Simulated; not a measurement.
CH3NNa at 5 levels of theory: results, times and hardware

CH3NNa (SMILES C[N][Na]) has 6 atoms, and is taken here as neutral and with spin multiplicity 2. A run at the B3LYP-D4/def2-TZVPP level (136 basis functions) finished in 4.5 s, on 2 threads of an Intel Xeon 6975P-C (Granite Rapids).

Neighbour distances: Na–N 2.08 Å, C–N 1.40 Å, C–H 1.11 Å. Single points, computed with an electronic-structure code. Settings: def2-TZVPP (136 functions); unrestricted. Hardware for each run: 2 threads of an Intel Xeon 6975P-C (Granite Rapids).

Method     Energy (hartree)  Wall time
PBE-D4     −256.66861        3.3 s
r²SCAN-D4  −256.81932        7.5 s
B3LYP-D4   −256.92681        4.5 s
PBE0-D4    −256.68774        4.5 s
ωB97M-V    −256.84024        14 s

No ratio to PBE-D4 is drawn for the higher levels, because of searches for a lower state.

The B3LYP-D4 run was launched with:
    dft run in.yaml --threads 2 --pin off --events-out ev --progress --plain --max-ram 4352MiB

Times are wall-clock times, each measured once on a host shared with other jobs, which makes it rough. The times of the program are those of a development build of December 2026. Unless noted, its times include a search for a lower state from other starts. The results hold for the settings shown, and need not be converged.
